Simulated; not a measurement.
# How long does r²SCAN take for WMoIrPdNi?

The system is a crystal of composition WMoIrPdNi. A run at the r²SCAN level (5 atoms, 16×16×16 k mesh) took 95 s, on 3 threads of an Arm Neoverse V2. Every run below took under five minutes.

Cell: 5 atoms, space group I4mm, edges of 9.908 Å, angles of 164.1°, 164.1° and 22.6°, 14.59 Å³ per atom. Single points with forces and stress, run with an electronic-structure code. Settings: no spin polarisation.
- PBE (plane waves to 420 eV with PAW; 8×8×8 mesh): 4.9 s on 5 threads of an Arm Neoverse V2; no gap, pressure 0.0 GPa, largest force 0.071 eV/Å
- r²SCAN (plane waves to 500 eV with PAW; 16×16×16 mesh): 95 s on 3 threads of an Arm Neoverse V2; no gap, pressure −5.5 GPa, largest force 0.261 eV/Å

No cost ratio is given, since the runs differ in hardware and settings.

The r²SCAN run was launched with `dft run input.yaml --threads 3 --pin off --max-ram 10752MiB --backend cpu --events-out ev --progress --plain --runs-dir out`.

Times are wall-clock times, each measured once on a shared host, where other jobs can slow it. The program was a development build of December 2026, and later builds may differ in speed. Results belong to these settings; their convergence is not shown here.
